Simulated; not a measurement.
# What PBE and HSE06 cost for LaBN2

The system is a crystal of composition LaBN2. A run at the HSE06 level (4 atoms, 6×6×4 k mesh) took 63 s, on 4 threads of an Arm Neoverse V1. Every run below took under five minutes.

Cell: 4 atoms, space group P3m1, edges of 3.351, 3.351 and 5.360 Å, angles of 90°, 90° and 120°, 13.03 Å³ per atom. Single points with forces, stress and bands on a path, computed with an electronic-structure code. Settings: no spin polarisation. Each one ran with 4 threads of an Arm Neoverse V1.

| Method | Basis | k mesh | Gap (eV) | Pressure (GPa) | Largest force (eV/Å) | Wall time | Notes |
| --- | --- | --- | --- | --- | --- | --- | --- |
| PBE | PAW, 420 eV | 12×12×6 | none | 6.1 | 0.306 | 3.5 s |  |
| r²SCAN | PAW, 500 eV | 12×12×6 | 0.03 | 4.8 | 0.003 | 8.2 s |  |
| HSE06 | PAW, 420 eV | 6×6×4 | 0.68 | 2.9 | 0.380 | 63 s | also fields on a grid |

No ratio to PBE is drawn for r²SCAN or HSE06, since the runs differ in settings.

The HSE06 run was launched with `dft run input.yaml --threads 4 --pin off --max-ram 3686MiB --backend cpu --events-out ev --progress --plain --runs-dir out`.

Times are wall-clock times, each measured once on a host shared with other jobs, which makes it rough. The times of the program are those of a development build of December 2026. Gaps are read on the k mesh, which can miss the band edges. The results hold for the settings shown, and need not be converged.
